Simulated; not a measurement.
GaAl31O47: results and run times by method

The system is a supercell of composition GaAl31O47 with a charge of +2 per cell. A run at the HSE06 level (79 atoms, 1×1×1 k mesh) needed 5.9 s, on one NVIDIA H100 GPU and 4 threads of an AMD EPYC 7R13 (Zen 3). Every run below took under ten seconds.

Cell: 79 atoms, edges of 10.361 Å, angles of 55.3°, 8.87 Å³ per atom. Single points with forces, computed with an electronic-structure code. Settings: no spin polarisation. Hardware for each run: one NVIDIA H100 GPU and 4 threads of an AMD EPYC 7R13 (Zen 3).

Method  Basis                         k mesh         Gap (eV)  Largest force (eV/Å)  Wall time
PBE     PAW (an earlier set), 420 eV  1×1×1 shifted  3.80      0.031                 2.3 s
r²SCAN  PAW (an earlier set), 500 eV  1×1×1          4.13      0.210                 2.4 s
HSE06   PAW (an earlier set), 420 eV  1×1×1          5.22      0.367                 5.9 s

No ratio to PBE is drawn for r²SCAN or HSE06, since the runs differ in settings.

Times are wall-clock times, each measured once on a host shared with other jobs, which makes it rough. Other jobs may have used the GPU too. The program was a development build of December 2026, and later builds may differ in speed. Gaps lie between the cell's highest filled and lowest empty level on the k mesh. The 1×1×1 mesh is coarse, and a denser one would cost more. Results belong to these settings; their convergence is not shown here.
